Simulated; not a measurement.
# Timings for CH4ClNSi2: ωB97 and BHLYP

CH4ClNSi2 has 9 atoms, and is taken here with a charge of −1 and with spin multiplicity 2. A run at the BHLYP-D3(BJ)-ATM/def2-mTZVP level (116 basis functions) finished in 7.5 s, on 4 threads of an Arm Neoverse V2. Every run below took under ten seconds.

Neighbour distances include: Si–Cl 2.06 Å, Si–Si 2.34 Å, Si–C 1.85 Å, C–N 1.15 Å. Single points with forces, computed with an electronic-structure code. Each one ran with 4 threads of an Arm Neoverse V2.
- BHLYP-D3(BJ)-ATM (def2-mTZVP, 116 functions; unrestricted): 7.5 s; energy −1134.45489 hartree
- ωB97 (6-31G, 65 functions; restricted open-shell; scalar-relativistic): 5.0 s; energy −1136.59416 hartree

No cost ratio is given, since the runs differ in settings.

The BHLYP-D3(BJ)-ATM/def2-mTZVP run was launched with `dft run in.yaml --threads 4 --pin off --events-out ev --progress --plain --max-ram 10444MiB`.

Each time is the wall time of a single run on a host shared with other jobs, which makes it rough. The program was a development build of December 2026, and later builds may differ in speed. Unless noted, its times include a search for a lower state from other starts. Results belong to these settings; their convergence is not shown here.
